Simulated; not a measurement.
Timings for C5H9N: PBE, CCSD(T) and more

C5H9N has 15 atoms, and is taken here with a charge of +1 and with spin multiplicity 2. A run at the CCSD(T)/def2-TZVPP level (312 basis functions) took 68 s, on one NVIDIA H100 GPU and 2 threads of an AMD EPYC 7R13 (Zen 3).

Neighbour distances: C–N 1.15 Å, C–C 1.46 to 1.53 Å, C–H 1.09 to 1.10 Å. Single points, run with an electronic-structure code. Settings: unrestricted. Each run used one NVIDIA H100 GPU and 2 threads of an AMD EPYC 7R13 (Zen 3).

Method     Basis                       Energy (hartree)  Correlation energy (hartree)  Wall time  Notes
PBE-D4     def2-TZVPP (312 functions)  −250.06129        –                             22 s
r²SCAN-D4  def2-TZVPP (312 functions)  −250.23302        –                             31 s
B3LYP-D4   def2-TZVPP (312 functions)  −250.40198        –                             32 s
PBE0-D4    def2-TZVPP (312 functions)  −250.07574        –                             27 s
ωB97M-V    def2-TZVPP (312 functions)  −250.24701        –                             38 s
B2PLYP     def2-TZVPP (312 functions)  −250.14133        –                             24 s       6 frozen orbitals
MP2        def2-QZVPP (612 functions)  −249.78097        −1.02873                      55 s       6 frozen orbitals
CCSD(T)    def2-TZVPP (312 functions)  −249.82113        −1.08032                      68 s       6 frozen orbitals

No ratio to PBE-D4/def2-TZVPP is drawn for the higher levels, because of different settings or searches for a lower state. The T1 diagnostic reaches 0.084, so coupled cluster is less dependable here than usual. A busy host probably lengthened several of these runs.

The CCSD(T)/def2-TZVPP run was launched with:
    dft run in.yaml --threads 2 --pin off --events-out ev --progress --plain --max-ram 32768MiB --backend cuda --devices 0, --max-vram 18GiB

Each time is the wall time of a single run on a host shared with other jobs, which makes it rough. Other jobs may have used the GPU too. The program was a development build of December 2026, and later builds may differ in speed. Unless noted, its times include a search for a lower state from other starts. The results hold for the settings shown, and need not be converged.
